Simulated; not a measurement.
C3H8AlN: results and run times by method

C3H8AlN has 13 atoms, and is taken here as neutral and with spin multiplicity 1. A run at the CCSD(T)/def2-SVP level (114 basis functions) needed 11 s, on 2 threads of an Intel Xeon at 2.7 GHz.

Neighbour distances include: Al–N 2.09 Å, Al–C 1.96 to 2.35 Å, C–C 1.36 to 1.53 Å, Al–H 1.60 Å. Single points, computed with an electronic-structure code. Each run used 2 threads of an Intel Xeon at 2.7 GHz.

Method   Basis                       Energy (hartree)  Correlation energy (hartree)  Wall time  Notes
MP2      def2-TZVPP (278 functions)  −415.48968        −0.80493                      8.4 s      9 frozen orbitals
CCSD(T)  def2-SVP (114 functions)    −415.13996        −0.73391                      11 s       9 frozen orbitals

No cost ratio is given, since the runs differ in settings.

Another geometry was used too. Neighbour distances include: Al–N 2.09 Å, Al–C 1.98 to 2.33 Å, C–C 1.35 to 1.52 Å, Al–H 1.56 Å. Single point, run with an electronic-structure code. Settings: def2-SVP (114 functions); no search from other starts. r²SCAN-D4 took 2.0 s on 2 threads of an Intel Xeon at 2.7 GHz. Result: energy −415.95756 hartree.

The CCSD(T)/def2-SVP run was launched with:
    dft run input.yaml --threads 2 --pin off --max-ram 4350MiB --events-out events.jsonl --progress --plain --runs-dir runs

Times are wall-clock times, each measured once on a host shared with other jobs, which makes it rough. The program was a development build of December 2026, and later builds may differ in speed. Unless noted, its times include a search for a lower state from other starts. Results belong to these settings; their convergence is not shown here.
